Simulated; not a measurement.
# CaSiP2: results and run times by method

The system is a crystal of composition CaSiP2. A run at the HSE06 level (4 atoms, 6×6×2 k mesh) took 38 s, on 4 threads of an Arm Neoverse N1. Every run below took under a minute.

Cell: 4 atoms, space group P3m1, edges of 3.920, 3.920 and 7.392 Å, angles of 90°, 90° and 120°, 24.60 Å³ per atom. Single points with forces and stress, computed with an electronic-structure code. Settings: plane waves to 420 eV with PAW; a 6×6×2 k mesh; no spin polarisation. Each one ran with 4 threads of an Arm Neoverse N1.

| Method | Gap (eV) | Pressure (GPa) | Largest force (eV/Å) | Wall time |
| --- | --- | --- | --- | --- |
| PBE | none | 1.0 | 0.254 | 1.6 s |
| HSE06 | 0.16 | −0.4 | 0.123 | 38 s |

At the same numerical settings on the same kind of machine, HSE06 took about 24 times as long as PBE. HSE06 gives a gap of 0.16 eV where PBE gives none.

The HSE06 run was launched with `dft run input.yaml --threads 4 --pin off --max-ram 3686MiB --backend cpu --events-out ev --progress --plain --runs-dir out`.

Each time is the wall time of a single run on a host shared with other jobs, which makes it rough. The program was a development build of December 2026, and later builds may differ in speed. Gaps are read on the k mesh, which can miss the band edges. The results hold for the settings shown, and need not be converged.
